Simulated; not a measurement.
# How long does B2PLYP take for C4O4W?

C4O4W has 9 atoms, and is taken here with a charge of +1 and with spin multiplicity 2. A run at the B2PLYP/def2-TZVPP level finished in 2.7 min, on 4 threads of an Arm Neoverse V2. Every run below took under ten minutes.

Neighbour distances: W–C 2.09 to 2.11 Å, C–O 1.12 to 1.13 Å. Single points, computed with an electronic-structure code. Settings: def2-TZVPP; unrestricted; core potential. Hardware for each run: 4 threads of an Arm Neoverse V2.

| Method | Energy (hartree) | Wall time | Notes |
| --- | --- | --- | --- |
| LDA | −516.71341 | 45 s |  |
| PBE-D4 | −519.91134 | 1.7 min |  |
| r²SCAN-D4 | −520.15641 | 3.7 min |  |
| B3LYP-D4 | −520.37344 | 2.6 min |  |
| PBE0-D4 | −519.83321 | 1.8 min |  |
| ωB97M-V | −520.14027 | 8.8 min |  |
| B2PLYP | −519.92532 | 2.7 min | 8 frozen orbitals |

No ratio to PBE-D4 is drawn for the higher levels, because of searches for a lower state. ⟨S²⟩ of the unrestricted determinant reaches 1.60, against 0.75 for a pure spin state.

The B2PLYP run was launched with `dft run input.yaml --threads 4 --pin off --max-ram 10240MiB --backend cpu --events-out ev --progress --plain --runs-dir out`.

Times are wall-clock times, each measured once on a host shared with other jobs, which makes it rough. The program was a development build of December 2026, and later builds may differ in speed. Unless noted, its times include a search for a lower state from other starts. The results hold for the settings shown, and need not be converged.
